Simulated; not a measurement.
# What r²SCAN and PBE0 cost for C4H10AlFO

C4H10AlFO (SMILES CCC(C)[O][AlH][F]) has 17 atoms, and is taken here as neutral and with spin multiplicity 3, which need not be its ground state. A run at the PBE0/def2-SVPD level (230 basis functions) finished in 45 s, on 4 threads of an Arm Neoverse V2.

Neighbour distances include: Al–F 1.67 Å, Al–O 1.69 Å, C–O 1.41 Å, C–C 1.52 to 1.53 Å. Single point, run with an electronic-structure code. Settings: def2-SVPD (230 functions); unrestricted. PBE0 took 45 s on 4 threads of an Arm Neoverse V2. Result: energy −575.04688 hartree.

Another geometry was used too. Neighbour distances include: Al–F 1.65 Å, Al–O 1.64 Å, C–O 1.40 Å, C–C 1.52 to 1.53 Å. Single point, run with an electronic-structure code. Settings: def2-SVP (152 functions); unrestricted; no search from other starts. r²SCAN-D4 took 4.8 s on 4 threads of an Arm Neoverse V2. Result: energy −575.30143 hartree.

The PBE0/def2-SVPD run was launched with `dft run input.yaml --threads 4 --pin off --max-ram 7830MiB --events-out events.jsonl --progress --plain --runs-dir runs`.

Each time is the wall time of a single run on a shared host, where other jobs can slow it. The times of the program are those of a development build of December 2026. Unless noted, its times include a search for a lower state from other starts. The results hold for the settings shown, and need not be converged.
